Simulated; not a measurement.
# What PBE and r²SCAN50 cost for Rb3Sn

The system is a crystal of composition Rb3Sn. A run at the r²SCAN50 level (4 atoms, 3×3×3 k mesh) finished in 24 s, on 2 threads of an AMD EPYC 9R45 (Zen 5). Every run below took under five minutes.

Cell: 4 atoms, space group Fm-3m, edges of 6.588 Å, angles of 60°, 50.55 Å³ per atom. Single points with forces and stress, computed with an electronic-structure code. Settings: no spin polarisation.
- PBE (plane waves to 420 eV with PAW; 4×4×4 mesh): 2.5 s on 1 thread of an Arm Neoverse V1; no gap, pressure 0.0 GPa
- r²SCAN (plane waves to 500 eV with PAW; 8×8×8 mesh): 23 s on 1 thread of an Arm Neoverse V1; no gap, pressure −0.4 GPa
- r²SCAN50 (plane waves to 500 eV with PAW; 3×3×3 mesh): 24 s on 2 threads of an AMD EPYC 9R45 (Zen 5); no gap, pressure −0.7 GPa

No ratio to PBE is drawn for r²SCAN or r²SCAN50, since the runs differ in hardware or settings.

Starting cell: 4 atoms, space group Fm-3m, edges of 6.266 Å, angles of 60°, 43.48 Å³ per atom. Relaxation of cell and atoms, run with an electronic-structure code. Further output: fields on a grid. Settings: plane waves to 500 eV with PAW; an 8×8×8 k mesh; no spin polarisation. r²SCAN took 60 s on 1 thread of an Arm Neoverse V2. Result: relaxed volume 47.61 Å³/atom, no gap.

The r²SCAN50 run was launched with `dft run input.yaml --threads 2 --pin off --max-ram 5632MiB --backend cpu --events-out ev --progress --plain --runs-dir out`.

Times are wall-clock times, each measured once on a shared host, where other jobs can slow it. The times of the program are those of a development build of December 2026. The results hold for the settings shown, and need not be converged.
